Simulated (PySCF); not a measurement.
# C4H8ClO2S: results and run times by method

C4H8ClO2S (SMILES CC[C-](Cl)S(C)(=O)=O) has 16 atoms, and is taken here with a charge of −1 and with spin multiplicity 1. An NMR calculation at the CAM-B3LYP/pcSseg-1 level (190 basis functions) needed 28 s in PySCF, on 1 thread of an Intel Xeon 6975P-C (Granite Rapids).

Neighbour distances include: S–O 1.45 to 1.46 Å, C–Cl 1.80 Å, C–S 1.76 to 1.87 Å, C–C 1.52 to 1.53 Å. NMR calculations, run with PySCF 2.14.0 (with in-house routines). Settings: pcSseg-1 (190 functions); density fitting. Each run used 1 thread of an Intel Xeon 6975P-C (Granite Rapids).
- OLYP: 29 s; mean C shielding 136.5 ppm, mean H shielding 30.18 ppm, HOMO–LUMO gap 4.02 eV
- CAM-B3LYP: 28 s; mean C shielding 136.0 ppm, mean H shielding 30.26 ppm, HOMO–LUMO gap 8.25 eV

At the same numerical settings on the same kind of machine, CAM-B3LYP took about as long as OLYP.

Each time is the wall time of a single run on a shared host, where other jobs can slow it. Results belong to these settings; their convergence is not shown here.
